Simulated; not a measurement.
# C4H9GeNSi: results and run times by method

C4H9GeNSi (SMILES C#C[SiH]1NC[CH2][GeH2]1) has 16 atoms, and is taken here as neutral and with spin multiplicity 1. A run at the CCSD(T)/def2-SVP level (165 basis functions) needed 56 s, on 4 threads of an Arm Neoverse V2.

Neighbour distances include: Ge–Si 2.38 Å, Ge–C 2.00 Å, Si–N 1.75 Å, Si–C 1.84 Å. Single points, run with an electronic-structure code. Hardware for each run: 4 threads of an Arm Neoverse V2.

| Method | Basis | Energy (hartree) | Correlation energy (hartree) | Wall time | Notes |
| --- | --- | --- | --- | --- | --- |
| MP2 | def2-TZVPP (371 functions) | −2576.74385 | −1.23056 | 13 s | 19 frozen orbitals |
| CCSD(T) | def2-SVP (165 functions) | −2576.02877 | −1.12018 | 56 s | 19 frozen orbitals |

No ratio is drawn from the two times, since the runs differ in settings.

Another geometry was used too. Neighbour distances include: Ge–Si 2.33 Å, Ge–C 1.99 Å, Si–N 1.72 Å, Si–C 1.85 Å. Single point, run with an electronic-structure code. Settings: def2-SVP (165 functions); no search from other starts. r²SCAN-D4 took 2.5 s on 4 threads of an Arm Neoverse V2. Result: energy −2578.37640 hartree.

The CCSD(T)/def2-SVP run was launched with `dft run input.yaml --threads 4 --pin off --max-ram 7830MiB --events-out events.jsonl --progress --plain --runs-dir runs`.

Times are wall-clock times, each measured once on a shared host, where other jobs can slow it. The program was a development build of December 2026, and later builds may differ in speed. Unless noted, its times include a search for a lower state from other starts. Results belong to these settings; their convergence is not shown here.
